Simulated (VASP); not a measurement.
# What PBE and r²SCAN cost for ThB2O5

The system is a crystal of composition ThB2O5. A run at the r²SCAN level (16 atoms, 5×3×4 k mesh) took 36 min in VASP, with 1 MPI rank on an AMD EPYC 9R14 (Zen 4).

Cell: 16 atoms, space group P2_1/m, edges of 4.253, 6.873 and 6.324 Å, angles of 90°, 106.3° and 90°, 11.09 Å³ per atom. Single points with forces and stress, computed with VASP 6.6.1. Settings: a 5×3×4 k mesh; no spin polarisation.

| Method | Basis | Gap (eV) | Pressure (GPa) | Largest force (eV/Å) | Wall time | Hardware | Notes |
| --- | --- | --- | --- | --- | --- | --- | --- |
| PBE | PAW (B, O, Th), 600 eV | 4.73 | 2.7 | 0.057 | 5.7 min | 1 MPI rank, AMD EPYC 7R13 (Zen 3) | also fields on a grid |
| r²SCAN | PAW (B, O, Th), 800 eV | 5.28 | −0.5 | 0.244 | 36 min | 1 MPI rank, AMD EPYC 9R14 (Zen 4) | also field gradients |

No ratio is drawn from the two times, since the runs differ in hardware and settings. The time of r²SCAN includes a first step with PBE, which took 8.5 min.

Each step of the r²SCAN run was launched with `mpirun -np 1 vasp_std > vasp.out`.

Each time is the wall time of a single run on a shared host, where other jobs can slow it. Gaps are read on the k mesh, which can miss the band edges. The results hold for the settings shown, and need not be converged.
